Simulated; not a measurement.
# How long does CCSD(T) take for CBrF2I?

CBrF2I has 5 atoms, and is taken here with a charge of +1 and with spin multiplicity 2. A run at the CCSD(T)/def2-SVP level (100 basis functions) needed 7.2 min, on 1 thread of an Arm Neoverse V2.

Neighbour distances: C–I 2.15 Å, C–Br 1.94 Å, C–F 1.33 Å. Single points, run with an electronic-structure code. Settings: def2-SVP (100 functions); unrestricted; core potential. Hardware for each run: 1 thread of an Arm Neoverse V2.

| Method | Energy (hartree) | Correlation energy (hartree) | Wall time | Notes |
| --- | --- | --- | --- | --- |
| BLYP | −3108.72019 | – | 28 s |  |
| PBE | −3108.14872 | – | 26 s |  |
| r²SCAN | −3108.76555 | – | 73 s |  |
| HF | −3104.90839 | – | 29 s |  |
| B3LYP | −3108.87446 | – | 38 s |  |
| PBE0 | −3108.24054 | – | 41 s |  |
| ωB97M-V | −3108.53214 | – | 6.5 min |  |
| B2PLYP | −3107.88731 | – | 56 s | 16 frozen orbitals |
| MP2 | −3105.74389 | −0.83551 | 35 s | 16 frozen orbitals |
| RPA@PBE | −3106.09261 | −1.26048 | 47 s | 16 frozen orbitals |
| CCSD(T) | −3105.78345 | −0.87507 | 7.2 min | 16 frozen orbitals |

No ratio to PBE is drawn for the higher levels, because of different settings or searches for a lower state. MP2 gives 95 % of the correlation energy of CCSD(T).

The CCSD(T) run was launched with `dft run molecule.yaml --threads 1 --pin off --max-ram 2610MiB --events-out events.jsonl --progress --plain --runs-dir runs`.

Each time is the wall time of a single run on a host shared with other jobs, which makes it rough. The times of the program are those of a development build of December 2026. Unless noted, its times include a search for a lower state from other starts. The results hold for the settings shown, and need not be converged.
